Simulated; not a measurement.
# The cost of calculations on C2H11GeNSi

C2H11GeNSi (SMILES NC[SiH2][CH2][GeH3]) has 16 atoms, and is taken here as neutral and with spin multiplicity 1. A run at the r²SCAN-D4/def2-SVP level (147 basis functions) needed 5.7 s, on 2 threads of an Intel Xeon at 2.5 GHz (Skylake/Cascade Lake). Every run below took under ten seconds.

Neighbour distances include: Ge–C 1.96 Å, Si–C 1.90 to 1.91 Å, C–N 1.46 Å, Ge–H 1.49 to 1.51 Å. Single points, run with an electronic-structure code. Hardware for each run: 2 threads of an Intel Xeon at 2.5 GHz (Skylake/Cascade Lake).
- r²SCAN-D4 (def2-SVP, 147 functions; no search from other starts): 5.7 s; energy −2503.49400 hartree, HOMO–LUMO gap 6.10 eV
- HF (STO-3G, 53 functions): 1.1 s; energy −2472.34523 hartree

No cost ratio is given, since the runs differ in settings.

The r²SCAN-D4/def2-SVP run was launched with `dft run input.yaml --threads 2 --pin off --max-ram 5220MiB --events-out events.jsonl --progress --plain --runs-dir runs`.

Times are wall-clock times, each measured once on a host shared with other jobs, which makes it rough. The times of the program are those of a development build of December 2026. Unless noted, its times include a search for a lower state from other starts. The results hold for the settings shown, and need not be converged.
